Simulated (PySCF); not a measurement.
# C5H11O at 2 levels of theory: results, times and hardware

C5H11O (SMILES CCC1[OH+]C1C) has 17 atoms, and is taken here with a charge of +1 and with spin multiplicity 1. An NMR calculation at the PBE0/pcSseg-1 level (157 basis functions) finished in 23 s in PySCF, on 1 thread of an Intel Xeon Platinum 8259CL (Cascade Lake). Every run below took under a minute.

Neighbour distances: C–O 1.52 to 1.53 Å, C–C 1.46 to 1.53 Å, O–H 0.98 Å, C–H 1.10 Å. NMR calculation, computed with PySCF 2.14.0 (with in-house routines). Settings: pcSseg-1 (157 functions); density fitting. PBE0 took 23 s on 1 thread of an Intel Xeon Platinum 8259CL (Cascade Lake). Result: mean C shielding 136.6 ppm, mean H shielding 28.75 ppm, HOMO–LUMO gap 9.12 eV.

The geometry is the same as above. Single point, computed with PySCF 2.14.0 (with in-house routines). Settings: def2-TZVP (252 functions); density fitting; continuum solvent, ethanol. M06-2X took 58 s on 1 thread of an Arm Neoverse N1. Result: energy −272.13244 hartree, HOMO–LUMO gap 11.92 eV.

Times are wall-clock times, each measured once on a shared host, where other jobs can slow it. Results belong to these settings; their convergence is not shown here.
